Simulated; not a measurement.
# SnGeSiH5F: results and run times by method

SnGeSiH5F (SMILES [F][Sn][GeH2][SiH3]) has 9 atoms, and is taken here as neutral and with spin multiplicity 1. A run at the r²SCAN-D4/def2-SVP level (115 basis functions) took 1.7 s, on 2 threads of an Intel Xeon 6975P-C (Granite Rapids).

Neighbour distances include: Sn–Ge 2.68 Å, Sn–F 2.08 Å, Ge–Si 2.41 Å, Ge–H 1.70 to 1.77 Å. Single points, computed with an electronic-structure code. Hardware for each run: 2 threads of an Intel Xeon 6975P-C (Granite Rapids).
- r²SCAN-D4 (def2-SVP, 115 functions; no search from other starts; core potential): 1.7 s; energy −2683.21141 hartree, HOMO–LUMO gap 2.98 eV
- HF (STO-3G, 64 functions): 0.52 s; energy −8401.47310 hartree

No cost ratio is given, since the runs differ in settings.

The r²SCAN-D4/def2-SVP run was launched with `dft run input.yaml --threads 2 --pin off --max-ram 4350MiB --events-out events.jsonl --progress --plain --runs-dir runs`.

Times are wall-clock times, each measured once on a shared host, where other jobs can slow it. The program was a development build of December 2026, and later builds may differ in speed. Unless noted, its times include a search for a lower state from other starts. The results hold for the settings shown, and need not be converged.
